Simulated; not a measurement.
# What HF and r²SCAN cost for BGeSiF2

BGeSiF2 (SMILES [F][Ge][B](F)[Si]) has 5 atoms, and is taken here as neutral and with spin multiplicity 2. A run at the r²SCAN-D4/def2-SVP level (92 basis functions) finished in 5.7 s, on 2 threads of an Arm Neoverse V2. Every run below took under ten seconds.

Neighbour distances: Ge–F 1.90 Å, B–Ge 2.15 Å, B–Si 1.89 Å, B–F 1.36 Å. Single points, run with an electronic-structure code. Settings: unrestricted. Each one ran with 2 threads of an Arm Neoverse V2.

| Method | Basis | Energy (hartree) | Wall time | Notes |
| --- | --- | --- | --- | --- |
| r²SCAN-D4 | def2-SVP (92 functions) | −2590.34304 | 5.7 s | no search from other starts |
| HF | STO-3G (42 functions) | −2557.68071 | 1.9 s |  |

No cost ratio is given, since the runs differ in settings. ⟨S²⟩ of the unrestricted determinant reaches 1.03, against 0.75 for a pure spin state.

The r²SCAN-D4/def2-SVP run was launched with `dft run input.yaml --threads 2 --pin off --max-ram 4350MiB --events-out events.jsonl --progress --plain --runs-dir runs`.

Times are wall-clock times, each measured once on a host shared with other jobs, which makes it rough. The times of the program are those of a development build of December 2026. Unless noted, its times include a search for a lower state from other starts. The results hold for the settings shown, and need not be converged.
